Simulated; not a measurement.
# Ga3Bi2N3: results and run times by method

The system is a crystal of composition Ga3Bi2N3. A run at the r²SCAN level (8 atoms, 6×6×10 k mesh) needed 49 s, on 1 thread of an Arm Neoverse V2. Every run below took under five minutes.

Cell: 8 atoms, space group P-6m2, edges of 7.001, 7.001 and 3.049 Å, angles of 90°, 90° and 120°, 16.18 Å³ per atom. Single points with forces and stress, computed with an electronic-structure code. Settings: a 6×6×10 k mesh; no spin polarisation. Each one ran with 1 thread of an Arm Neoverse V2.
- PBE (plane waves to 420 eV with PAW; also bands on a path, DOS, Bader charges, populations and fields on a grid): 3.6 min; no gap, pressure 0.0 GPa, largest force 0.002 eV/Å
- r²SCAN (plane waves to 500 eV with PAW): 49 s; no gap, pressure −3.6 GPa, largest force 0.193 eV/Å

No ratio is drawn from the two times, since the runs differ in settings.

The r²SCAN run was launched with `dft run input.yaml --threads 1 --pin off --max-ram 2560MiB --backend cpu --events-out ev --progress --plain --runs-dir out`.

Each time is the wall time of a single run on a host shared with other jobs, which makes it rough. The times of the program are those of a development build of December 2026. Results belong to these settings; their convergence is not shown here.
